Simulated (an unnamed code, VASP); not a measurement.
# How long does HSE06 take for FeSe2?

The system is a crystal of composition FeSe2. A run at the HSE06 level (12 atoms, 4×4×4 k mesh) finished in 4.0 min in the unnamed code, on one NVIDIA H100 GPU and 2 threads of an AMD EPYC 7R13 (Zen 3).

Cell: 12 atoms, space group Pa-3, edges of 5.770 Å, angles of 90°, 16.01 Å³ per atom. Single points with forces, stress and bands on a path, computed with the unnamed code. Settings: a 4×4×4 k mesh; no spin polarisation. Each run used one NVIDIA H100 GPU and 2 threads of an AMD EPYC 7R13 (Zen 3).

| Method | Basis | Gap (eV) | Pressure (GPa) | Largest force (eV/Å) | Wall time | Notes |
| --- | --- | --- | --- | --- | --- | --- |
| PBE | PAW, 420 eV | 0.21 | 0.9 | 0.376 | 31 s | also fields on a grid |
| r²SCAN | PAW, 500 eV | 0.47 | 0.0 | 0.002 | 31 s | also fields on a grid |
| HSE06 | PAW, 420 eV | 1.59 | 0.1 | 0.675 | 4.0 min |  |
| PBE0 | PAW, 420 eV | 2.30 | 0.2 | 0.717 | 4.1 min | also fields on a grid |

No ratio to PBE is drawn for r²SCAN, HSE06 or PBE0, since the runs differ in settings. From PBE to HSE06 the gap goes from 0.21 to 1.59 eV. A busy host probably lengthened the runs of PBE and r²SCAN.

Starting cell: 12 atoms, space group Pa-3, edges of 5.766 Å, angles of 90°, 15.98 Å³ per atom. Relaxation of cell and atoms, computed with VASP 6.6.1. Settings: plane waves to 600 eV with PAW (Fe, Se); a 6×6×6 k mesh; no spin polarisation; r²SCAN+rVV10. Result: relaxed volume 15.87 Å³/atom, gap 0.44 eV.

r²SCAN+rVV10 includes a first step with PBE.

Each step of the r²SCAN+rVV10 run was launched with `mpirun -np 4 vasp_std > vasp.out`.

Times are wall-clock times, each measured once on a shared host, where other jobs can slow it. Other jobs may have used the GPU too. The times of the unnamed code are those of a development build of December 2026. Gaps are read on the k mesh, which can miss the band edges. The results hold for the settings shown, and need not be converged.
